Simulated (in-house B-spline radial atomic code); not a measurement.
[The picture that belongs here is missing.]

The Po⁸³⁺ ion in the configuration 3s1. The calculation used an in-house B-spline radial code at this level: Dirac-Hartree-Fock, average of configuration, Fermi nucleus, basis-set limit.

The plot shows the electron density ρ(r) on a logarithmic scale.

Q: What does the plot show?

Answer: The density falls from 50000 electrons/bohr³ at the inner end (r = 0.00024 bohr) to 0.001 at r = 0.405 bohr, a common measure of the size of an atom or ion. The highest occupied orbital, 3s (⟨r⟩ = 0.143 bohr, −11.90 keV), is also the most diffuse and sets the fall-off far out: over the last part drawn ln ρ falls by 50 per bohr, against 2√(−2ε) = 59 for the pure exponential. The steps in the slope mark the shells; the radial density has its minima at 0.018 and 0.073 bohr.

Cost: the run behind this took 0.04 s of wall time on one thread (processor not recorded).
